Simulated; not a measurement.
# The cost of calculations on Na2Cl2

Na2Cl2 has 4 atoms, and is taken here as neutral and with spin multiplicity 1. A run at the MP2/def2-TZVP level (138 basis functions) finished in 9.1 s, on 1 thread of an Intel Xeon at 2.5 GHz (Skylake/Cascade Lake).

Neighbour distances: Na–Cl 2.27 to 2.48 Å. Single points, computed with an electronic-structure code. Settings: def2-TZVP (138 functions). Each one ran with 1 thread of an Intel Xeon at 2.5 GHz (Skylake/Cascade Lake).

| Method | Energy (hartree) | Correlation energy (hartree) | Wall time | Notes |
| --- | --- | --- | --- | --- |
| PBE-D3(BJ)-ATM | −1244.56793 | – | 8.5 s |  |
| revPBE-D3(BJ) | −1244.92750 | – | 7.5 s |  |
| r²SCAN+rVV10 | −1244.97250 | – | 20 s |  |
| HF | −1242.90853 | – | 5.2 s |  |
| B3LYP-D4 | −1245.24326 | – | 11 s |  |
| B2PLYP | −1244.78433 | – | 15 s | 12 frozen orbitals |
| MP2 | −1243.63125 | −0.72269 | 9.1 s | 12 frozen orbitals |

At the same numerical settings on the same kind of machine, B3LYP-D4 took about 0.57 times as long as r²SCAN+rVV10, and B2PLYP about 0.75 times. A ratio under one can come from fewer iterations or a quieter host. No ratio to r²SCAN+rVV10 is drawn for MP2, because of possibly different loads on the hosts. A busy host probably lengthened the runs of PBE-D3(BJ)-ATM, HF and MP2.

The MP2 run was launched with `dft run input.yaml --threads 1 --pin off --max-ram 2610MiB --events-out events.jsonl --progress --plain --runs-dir runs`.

Times are wall-clock times, each measured once on a host shared with other jobs, which makes it rough. The times of the program are those of a development build of December 2026. Unless noted, its times include a search for a lower state from other starts. Results belong to these settings; their convergence is not shown here.
